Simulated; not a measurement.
# The cost of calculations on C2HClN2O

C2HClN2O (SMILES Clc1conn1) has 7 atoms, and is taken here as neutral and with spin multiplicity 1. A run at the r²SCAN-D4/def2-SVP level (93 basis functions) finished in 1.9 s, on 2 threads of an Intel Xeon at 2.7 GHz. Every run below took under ten seconds.

Neighbour distances include: C–Cl 1.69 Å, N–O 1.36 Å, C–O 1.33 Å, N–N 1.25 Å. Single points, computed with an electronic-structure code. Each run used 2 threads of an Intel Xeon at 2.7 GHz.

| Method | Basis | Energy (hartree) | Wall time | Notes |
| --- | --- | --- | --- | --- |
| r²SCAN-D4 | def2-SVP (93 functions) | −721.14948 | 1.9 s | no search from other starts |
| HF | STO-3G (35 functions) | −711.21843 | 0.23 s |  |

No cost ratio is given, since the runs differ in settings.

The r²SCAN-D4/def2-SVP run was launched with `dft run input.yaml --threads 2 --pin off --max-ram 4350MiB --events-out events.jsonl --progress --plain --runs-dir runs`.

Each time is the wall time of a single run on a host shared with other jobs, which makes it rough. The times of the program are those of a development build of December 2026. Unless noted, its times include a search for a lower state from other starts. Results belong to these settings; their convergence is not shown here.
